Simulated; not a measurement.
# Timings for C2H8OSn: PBE, CCSD and more

C2H8OSn (SMILES [CH3][SnH]([CH3])[OH]) has 12 atoms, and is taken here as neutral and with spin multiplicity 3, which need not be its ground state. A run at the CCSD/def2-SVP level (108 basis functions) took 7.1 min, on 1 thread of an Arm Neoverse V1.

Neighbour distances include: Sn–O 1.98 Å, Sn–C 2.13 to 2.14 Å, Sn–H 1.72 Å, O–H 0.96 Å. Single points, run with an electronic-structure code. Settings: def2-SVP (108 functions); unrestricted; core potential. Hardware for each run: 1 thread of an Arm Neoverse V1.

| Method | Energy (hartree) | Correlation energy (hartree) | Wall time | Notes |
| --- | --- | --- | --- | --- |
| PBE | −370.00948 | – | 31 s |  |
| revPBE | −370.21014 | – | 29 s |  |
| r²SCAN | −370.19684 | – | 69 s |  |
| HF | −368.26991 | – | 35 s |  |
| PBE0 | −370.02924 | – | 42 s |  |
| MP2 | −368.83581 | −0.56589 | 32 s | 7 frozen orbitals |
| CCSD | −368.89713 | −0.62722 | 7.1 min | 7 frozen orbitals |

No ratio to PBE is drawn for the higher levels, because of different settings or searches for a lower state. MP2 gives 90 % of the correlation energy of CCSD.

The CCSD run was launched with `dft run run.yaml --threads 1 --pin off --max-ram 2610MiB --events-out events.jsonl --progress --plain --runs-dir runs`.

Times are wall-clock times, each measured once on a host shared with other jobs, which makes it rough. The times of the program are those of a development build of December 2026. Unless noted, its times include a search for a lower state from other starts. Results belong to these settings; their convergence is not shown here.
